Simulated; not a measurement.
# What PBE and HSE06 cost for B16CP16

The system is a supercell of composition B16CP16 with a charge of −1 per cell. A run at the HSE06 level (33 atoms, 1×1×1 shifted k mesh) finished in 24 s, on one NVIDIA H100 GPU and 2 threads of an AMD EPYC 7R13 (Zen 3), building on an earlier run. Every run below took under a minute.

Cell: 33 atoms, edges of 7.878 Å, angles of 109.5°, 11.40 Å³ per atom. Single points with forces, computed with an electronic-structure code. Settings: a 1×1×1 shifted k mesh; spin-polarised; total moment held. Hardware for each run: one NVIDIA H100 GPU and 2 threads of an AMD EPYC 7R13 (Zen 3).

| Method | Basis | Gap (eV) | Largest force (eV/Å) | Net moment (μB) | Wall time | Notes |
| --- | --- | --- | --- | --- | --- | --- |
| PBE | PAW (an earlier set), 550 eV | 0.75 | 0.022 | 1.00 | 3.6 s |  |
| r²SCAN | PAW (an earlier set), 500 eV | 1.14 | 0.298 | 1.00 | 4.5 s |  |
| HSE06 | PAW (an earlier set), 420 eV | – | 0.266 | – | 24 s | started from an earlier run; also populations, field gradients and analysis of states |

No ratio to PBE is drawn for r²SCAN or HSE06, since the runs differ in settings. At one k point in this cell, the results of HSE06 may be off.

Each time is the wall time of a single run on a host shared with other jobs, which makes it rough. Other jobs may have used the GPU too. The program was a development build of December 2026, and later builds may differ in speed. With spin, its times can include a search for a lower state. Gaps lie between the cell's highest filled and lowest empty level on the k mesh. The 1×1×1 mesh is coarse, and a denser one would cost more. The results hold for the settings shown, and need not be converged.
